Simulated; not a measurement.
# InSi3H7 at 4 levels of theory: results, times and hardware

InSi3H7 (SMILES [SiH3][SiH2][SiH2][In]) has 11 atoms, and is taken here as neutral and with spin multiplicity 1. A run at the CCSD(T)/def2-SVP level (115 basis functions) finished in 8.1 s, on 2 threads of an Intel Xeon 6975P-C (Granite Rapids). Every run below took under ten seconds.

Neighbour distances: In–Si 2.81 Å, Si–Si 2.34 Å, Si–H 1.50 to 1.52 Å. Single points, run with an electronic-structure code. Settings: core potential. Hardware for each run: 2 threads of an Intel Xeon 6975P-C (Granite Rapids).

| Method | Basis | Energy (hartree) | Correlation energy (hartree) | HOMO–LUMO gap (eV) | Dipole (D) | Wall time | Notes |
| --- | --- | --- | --- | --- | --- | --- | --- |
| PBE0 | def2-TZVPD (248 functions) | −1062.47514 | – | 3.37 | 1.98 | 8.4 s | also forces |
| MP2 | def2-TZVPP (274 functions) | −1060.76141 | −0.65333 | – | – | 8.4 s | 19 frozen orbitals |
| CCSD(T) | def2-SVP (115 functions) | −1060.26312 | −0.46460 | – | – | 8.1 s | 19 frozen orbitals |

No ratio to PBE0/def2-TZVPD is drawn for MP2/def2-TZVPP or CCSD(T)/def2-SVP, since the runs differ in settings.

Another geometry was used too. Neighbour distances: In–Si 2.80 Å, Si–Si 2.30 to 2.35 Å, Si–H 1.46 to 1.53 Å. Single point, run with an electronic-structure code. Settings: def2-SVP (115 functions); no search from other starts; core potential. r²SCAN-D4 took 1.4 s on 2 threads of an Intel Xeon 6975P-C (Granite Rapids). Result: energy −1062.51736 hartree, HOMO–LUMO gap 2.49 eV.

The CCSD(T)/def2-SVP run was launched with `dft run input.yaml --threads 2 --pin off --max-ram 4350MiB --events-out events.jsonl --progress --plain --runs-dir runs`.

Each time is the wall time of a single run on a shared host, where other jobs can slow it. The times of the program are those of a development build of December 2026. Unless noted, its times include a search for a lower state from other starts. Results belong to these settings; their convergence is not shown here.
